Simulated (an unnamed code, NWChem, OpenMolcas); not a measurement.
# What CCSD(T) cost for CH5FOSn

CH5FOSn (SMILES C[O][SnH2][F]) has 9 atoms, and is taken here as neutral and with spin multiplicity 3, which need not be its ground state. A run at the CCSD(T)/def2-SVP level (93 basis functions) needed 5.0 min in the unnamed code, on 1 thread of an Arm Neoverse V2.

Neighbour distances include: Sn–F 1.92 Å, Sn–O 1.95 Å, C–O 1.41 Å, Sn–H 1.69 to 1.70 Å. Single points, computed with the unnamed code. Settings: def2-SVP (93 functions); unrestricted; core potential. Hardware for each run: 1 thread of an Arm Neoverse V2.

| Method | Energy (hartree) | Correlation energy (hartree) | Wall time | Notes |
| --- | --- | --- | --- | --- |
| BLYP | −430.00153 | – | 27 s |  |
| revPBE | −430.07863 | – | 28 s |  |
| r²SCAN | −430.07240 | – | 61 s |  |
| HF | −428.04817 | – | 29 s |  |
| B3LYP | −430.17027 | – | 38 s |  |
| PBE0 | −429.87259 | – | 34 s |  |
| ωB97M-V | −429.95198 | – | 6.0 min |  |
| B2PLYP | −429.61860 | – | 47 s | 7 frozen orbitals |
| MP2 | −428.64404 | −0.59587 | 21 s | 7 frozen orbitals |
| RPA@PBE | −428.98784 | −1.06005 | 50 s | 7 frozen orbitals |
| CCSD(T) | −428.70777 | −0.65960 | 5.0 min | 7 frozen orbitals |

No ratio to BLYP is drawn for the higher levels, because of different settings or searches for a lower state. MP2 gives 90 % of the correlation energy of CCSD(T).

The geometry is the same as above. Single points, computed with OpenMolcas 26.06. Settings: def2-SVP (93 functions); unrestricted; core potential. Each one ran with 1 thread of an Intel Xeon 6975P-C (Granite Rapids).

| Method | Energy (hartree) | Dipole (D) |
| --- | --- | --- |
| PBE | −429.86790 | 3.14 |
| r²SCAN | −430.07234 | 3.77 |
| HF | −427.98874 | 3.01 |
| B3LYP | −430.17027 | 4.24 |

The geometry is the same as above. Single points, run with NWChem 7.3.0. Settings: def2-SVP (93 functions); unrestricted; core potential. Each run used 1 thread of an Intel Xeon at 2.3 GHz.

| Method | Energy (hartree) | Correlation energy (hartree) | Dipole (D) | Notes |
| --- | --- | --- | --- | --- |
| SVWN5 | −428.20920 | – | 3.14 |  |
| HF | −428.04817 | – | 5.23 |  |
| PBE0 | −429.87260 | – | 4.47 |  |
| MP2 | −428.64404 | −0.59587 | – | 7 frozen orbitals |

The CCSD(T) run was launched with `dft run molecule.yaml --threads 1 --pin off --max-ram 3480MiB --events-out events.jsonl --progress --plain --runs-dir runs`.

Each time is the wall time of a single run on a host shared with other jobs, which makes it rough. The unnamed code was a development build of December 2026, and later builds may differ in speed. Unless noted, its times include a search for a lower state from other starts. Results belong to these settings; their convergence is not shown here.
